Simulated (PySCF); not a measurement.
# C2H8NP2: results and run times by method

C2H8NP2 (SMILES CN(C)[P-]P) has 13 atoms, and is taken here with a charge of −1 and with spin multiplicity 1. A run at the CCSD(T)/def2-SVP level (118 basis functions) needed 2.6 min in PySCF, on 1 thread of an Arm Neoverse V2. Every run below took under five minutes.

Neighbour distances include: P–P 2.11 Å, P–N 1.76 Å, C–N 1.44 Å, P–H 1.40 Å. Single points, computed with PySCF 2.14.0. Each run used 1 thread of an Arm Neoverse V2.
- HF (def2-SVP, 118 functions; also forces): 11 s; energy −815.95604 hartree, HOMO–LUMO gap 9.98 eV
- B3LYP (6-31G*, 99 functions; Cartesian functions; also forces): 52 s; energy −818.46373 hartree, HOMO–LUMO gap 4.78 eV
- PBE0 (def2-SVP, 118 functions; also forces): 56 s; energy −817.73171 hartree, HOMO–LUMO gap 4.86 eV
- MP2 (cc-pVDZ, 118 functions; 13 frozen orbitals; also forces): 31 s; energy −816.98879 hartree, correlation energy −0.71101 hartree
- CCSD(T) (def2-SVP, 118 functions; 13 frozen orbitals): 2.6 min; energy −816.75227 hartree, correlation energy −0.79622 hartree

On like hardware and at like settings, PBE0/def2-SVP took about 4.9 times as long as HF/def2-SVP. No ratio to HF/def2-SVP is drawn for B3LYP/6-31G*, MP2/cc-pVDZ or CCSD(T)/def2-SVP, since the runs differ in settings. The highest filled level lies above zero in at least one run, where the extra charge is then held only by the finite basis.

The CCSD(T)/def2-SVP run was launched with `OMP_NUM_THREADS=1 python calc.py`.

Each time is the wall time of a single run on a shared host, where other jobs can slow it. The results hold for the settings shown, and need not be converged.
